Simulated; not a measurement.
# How long does BHLYP take for CH5IInP?

CH5IInP has 9 atoms, and is taken here with a charge of +1 and with spin multiplicity 2. A run at the BHLYP-D4/def2-SVP level (109 basis functions) needed 6.0 s, on 4 threads of an Arm Neoverse V1. Every run below took under a minute.

Neighbour distances include: In–I 3.24 Å, In–P 2.49 Å, C–I 2.16 Å, In–C 2.17 Å. Single point with forces, run with an electronic-structure code. Settings: def2-SVP (109 functions); restricted open-shell; core potential. BHLYP-D4 took 6.0 s on 4 threads of an Arm Neoverse V1. Result: energy −869.67069 hartree.

Another geometry was used too. Neighbour distances include: In–I 3.40 Å, In–P 2.62 Å, C–I 2.27 Å, In–C 2.28 Å. The geometry need not be a minimum. Single point with forces, computed with an electronic-structure code. Settings: def2-TZVPP (243 functions); unrestricted; core potential. B97M-V took 52 s on 4 threads of an Arm Neoverse V1. Result: energy −869.90637 hartree.

The BHLYP-D4/def2-SVP run was launched with `dft run in.yaml --threads 4 --pin off --events-out ev --progress --plain --max-ram 10444MiB`.

Times are wall-clock times, each measured once on a shared host, where other jobs can slow it. The times of the program are those of a development build of December 2026. Unless noted, its times include a search for a lower state from other starts. Results belong to these settings; their convergence is not shown here.
